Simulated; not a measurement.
# The cost of calculations on C6H6OS2

C6H6OS2 (SMILES CC(=S)Sc1ccco1) has 15 atoms, and is taken here as neutral and with spin multiplicity 1. A run at the r²SCAN-D4/def2-SVP level (164 basis functions) finished in 1.4 s, on 4 threads of an Intel Xeon 6975P-C (Granite Rapids).

Neighbour distances: C–S 1.62 to 1.76 Å, C–O 1.34 to 1.35 Å, C–C 1.36 to 1.49 Å, C–H 1.07 to 1.09 Å. Single points, run with an electronic-structure code. Each run used 4 threads of an Intel Xeon 6975P-C (Granite Rapids).
- r²SCAN-D4 (def2-SVP, 164 functions; no search from other starts): 1.4 s; energy −1103.12256 hartree
- HF (STO-3G, 59 functions): 0.24 s; energy −1088.05981 hartree

No ratio is drawn from the two times, since the runs differ in settings.

The r²SCAN-D4/def2-SVP run was launched with `dft run input.yaml --threads 4 --pin off --max-ram 7830MiB --events-out events.jsonl --progress --plain --runs-dir runs`.

Each time is the wall time of a single run on a shared host, where other jobs can slow it. The times of the program are those of a development build of December 2026. Unless noted, its times include a search for a lower state from other starts. Results belong to these settings; their convergence is not shown here.
